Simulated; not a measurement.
# The cost of calculations on C10H7Cl

C10H7Cl (SMILES Clc1ccc2ccccc2c1) has 18 atoms, and is taken here as neutral and with spin multiplicity 3, which need not be its ground state. A run at the B3LYP-D4/def2-TZVP level (389 basis functions) finished in 96 s, on 4 threads of an Arm Neoverse N1. Every run below took under five minutes.

Neighbour distances: C–Cl 1.74 Å, C–C 1.37 to 1.43 Å, C–H 1.08 Å. Single point with forces, run with an electronic-structure code. Settings: def2-TZVP (389 functions); unrestricted. B3LYP-D4 took 96 s on 4 threads of an Arm Neoverse N1. Result: energy −845.58319 hartree, dipole 1.69 D.

Another geometry was used too. Neighbour distances: C–Cl 1.73 Å, C–C 1.37 to 1.42 Å, C–H 1.08 Å. Single point, run with an electronic-structure code. Settings: def2-SVP (193 functions); unrestricted; no search from other starts. r²SCAN-D4 took 6.6 s on 4 threads of an Intel Xeon Platinum 8488C (Sapphire Rapids). Result: energy −844.71303 hartree.

The B3LYP-D4/def2-TZVP run was launched with `dft run input.yaml --threads 4 --pin off --max-ram 11264MiB --backend cpu --events-out ev --progress --plain --runs-dir out`.

Each time is the wall time of a single run on a host shared with other jobs, which makes it rough. The program was a development build of December 2026, and later builds may differ in speed. Unless noted, its times include a search for a lower state from other starts. The results hold for the settings shown, and need not be converged.
